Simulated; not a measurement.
# How long does r²SCAN take for GaNHOCl?

GaNHOCl has 5 atoms, and is taken here with a charge of +1 and with spin multiplicity 2. A run at the r²SCAN-D4/def2-SVP level (83 basis functions) finished in 12 s, on 1 thread of an Intel Xeon 6975P-C (Granite Rapids). Every run below took under a minute.

Neighbour distances: Ga–Cl 2.06 Å, Ga–O 2.30 Å, N–O 1.15 Å, Ga–H 1.55 Å. Single points, run with an electronic-structure code. Settings: unrestricted. Each run used 1 thread of an Intel Xeon 6975P-C (Granite Rapids).

| Method | Basis | Energy (hartree) | Wall time | Notes |
| --- | --- | --- | --- | --- |
| r²SCAN-D4 | def2-SVP (83 functions) | −2514.69525 | 12 s | no search from other starts |
| HF | STO-3G (38 functions) | −2483.42439 | 6.6 s |  |

No ratio is drawn from the two times, since the runs differ in settings. ⟨S²⟩ of the unrestricted determinant reaches 0.92, against 0.75 for a pure spin state.

The r²SCAN-D4/def2-SVP run was launched with `dft run input.yaml --threads 1 --pin off --max-ram 2610MiB --events-out events.jsonl --progress --plain --runs-dir runs`.

Each time is the wall time of a single run on a shared host, where other jobs can slow it. The program was a development build of December 2026, and later builds may differ in speed. Unless noted, its times include a search for a lower state from other starts. Results belong to these settings; their convergence is not shown here.
